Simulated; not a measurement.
# Timings for C4H9BOS: r²SCAN, CCSD(T) and more

C4H9BOS (SMILES CCB1OCCS1) has 16 atoms, and is taken here as neutral and with spin multiplicity 1. A run at the CCSD(T)/def2-SVP level (147 basis functions) finished in 26 s, on 4 threads of an Arm Neoverse V2. Every run below took under a minute.

Neighbour distances include: C–S 1.85 Å, B–S 1.83 Å, C–O 1.43 Å, B–O 1.37 Å. Single points, run with an electronic-structure code. Each run used 4 threads of an Arm Neoverse V2.

| Method | Basis | Energy (hartree) | Correlation energy (hartree) | HOMO–LUMO gap (eV) | Dipole (D) | Wall time | Notes |
| --- | --- | --- | --- | --- | --- | --- | --- |
| PBE0 | def2-SVPD (222 functions) | −655.45969 | – | 7.28 | 1.66 | 5.7 s | also forces |
| MP2 | def2-TZVPP (354 functions) | −655.17361 | −1.19056 | – | – | 7.8 s | 11 frozen orbitals |
| CCSD(T) | def2-SVP (147 functions) | −654.62033 | −1.06102 | – | – | 26 s | 11 frozen orbitals |

No ratio to PBE0/def2-SVPD is drawn for MP2/def2-TZVPP or CCSD(T)/def2-SVP, since the runs differ in settings.

Another geometry was used too. Neighbour distances include: C–S 1.83 Å, B–S 1.82 Å, C–O 1.41 Å, B–O 1.34 Å. Single point, computed with an electronic-structure code. Settings: def2-SVP (147 functions); no search from other starts. r²SCAN-D4 took 1.7 s on 4 threads of an Arm Neoverse V2. Result: energy −655.70148 hartree.

The CCSD(T)/def2-SVP run was launched with `dft run input.yaml --threads 4 --pin off --max-ram 7830MiB --events-out events.jsonl --progress --plain --runs-dir runs`.

Each time is the wall time of a single run on a shared host, where other jobs can slow it. The program was a development build of December 2026, and later builds may differ in speed. Unless noted, its times include a search for a lower state from other starts. The results hold for the settings shown, and need not be converged.
